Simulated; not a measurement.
# Timings for ZnGaSiH5: LDA, CCSD(T) and more

ZnGaSiH5 (SMILES [SiH3][Zn][GaH2]) has 8 atoms, and is taken here as neutral and with spin multiplicity 1. A run at the CCSD(T)/def2-TZVPP level (224 basis functions) took 1.8 min, on 4 threads of an Arm Neoverse V1. Every run below took under five minutes.

Neighbour distances: Zn–Ga 2.47 Å, Zn–Si 2.41 Å, Ga–H 1.58 Å, Si–H 1.49 Å. Single points, run with an electronic-structure code. Each run used 4 threads of an Arm Neoverse V1.

| Method | Basis | Energy (hartree) | Correlation energy (hartree) | HOMO–LUMO gap (eV) | Dipole (D) | Wall time | Notes |
| --- | --- | --- | --- | --- | --- | --- | --- |
| LDA | def2-TZVPP (224 functions) | −3989.59944 | – | 2.20 | – | 1.2 s |  |
| BLYP-D4 | def2-TZVPP (224 functions) | −3996.88813 | – | 2.21 | – | 2.1 s |  |
| B97M-V | def2-TZVPP (224 functions) | −3995.93601 | – | 2.54 | – | 9.0 s |  |
| r²SCAN-D4 | def2-TZVPP (224 functions) | −3996.67688 | – | 2.69 | 0.17 | 4.9 s | also forces |
| HSE06-D4 | def2-TZVPP (224 functions) | −3996.09728 | – | 3.20 | – | 3.5 s |  |
| PBE0-D4 | def2-TZVPP (224 functions) | −3996.10714 | – | 3.94 | – | 3.2 s |  |
| r²SCAN0-D4 | def2-TZVPP (224 functions) | −3996.60928 | – | 4.17 | – | 5.5 s |  |
| B2PLYP | def2-TZVPP (224 functions) | −3995.95652 | – | – | – | 5.5 s | 23 frozen orbitals |
| MP2 | def2-QZVPP (409 functions) | −3994.13035 | −1.15946 | – | – | 18 s | 23 frozen orbitals |
| RPA@PBE | def2-TZVPP (224 functions) | −3994.08403 | −1.28748 | – | – | 4.5 s | 23 frozen orbitals |
| CCSD(T) | def2-TZVPP (224 functions) | −3993.76224 | −0.88161 | – | – | 1.8 min | 23 frozen orbitals |

With matching settings and hardware, B2PLYP/def2-TZVPP took about 4.6 times as long as LDA/def2-TZVPP, RPA@PBE/def2-TZVPP about 3.8 times and CCSD(T)/def2-TZVPP about 89 times. No ratio to LDA/def2-TZVPP is drawn for r²SCAN-D4/def2-TZVPP or MP2/def2-QZVPP, since the runs differ in settings.

The CCSD(T)/def2-TZVPP run was launched with `dft run in.yaml --threads 4 --pin off --events-out ev --progress --plain --max-ram 10444MiB`.

Each time is the wall time of a single run on a host shared with other jobs, which makes it rough. The times of the program are those of a development build of December 2026. Unless noted, its times include a search for a lower state from other starts. Results belong to these settings; their convergence is not shown here.
